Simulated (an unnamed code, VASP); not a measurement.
The cost of calculations on LiPb2N3

The system is a crystal of composition LiPb2N3. A relaxation of cell and atoms at the r²SCAN+rVV10 level (6 atoms, 12×12×4 k mesh) took 2.8 min in the unnamed code, on 2 threads of an Arm Neoverse V1.

Starting cell: 6 atoms, space group P3m1, edges of 3.603, 3.603 and 8.491 Å, angles of 90°, 90° and 120°, 15.91 Å³ per atom. Relaxation of cell and atoms, computed with the unnamed code. Settings: plane waves to 500 eV with PAW; a 12×12×4 k mesh; no spin polarisation. r²SCAN+rVV10 took 2.8 min on 2 threads of an Arm Neoverse V1. Result: relaxed volume 15.70 Å³/atom, no gap.

The cell is the same as at the start above. Single point with forces and stress, run with VASP 6.6.1. Settings: plane waves to 750 eV with PAW (Li_sv, N, Pb_d); a 6×6×2 k mesh; no spin polarisation; PBEsol. Result: no gap, pressure 0.0 GPa, largest force 0.015 eV/Å.

The r²SCAN+rVV10 run was launched with:
    dft run input.yaml --threads 2 --pin off --max-ram 2211MiB --backend cpu --events-out ev --progress --plain --runs-dir out

Each time is the wall time of a single run on a host shared with other jobs, which makes it rough. The times of the unnamed code are those of a development build of December 2026. Results belong to these settings; their convergence is not shown here.
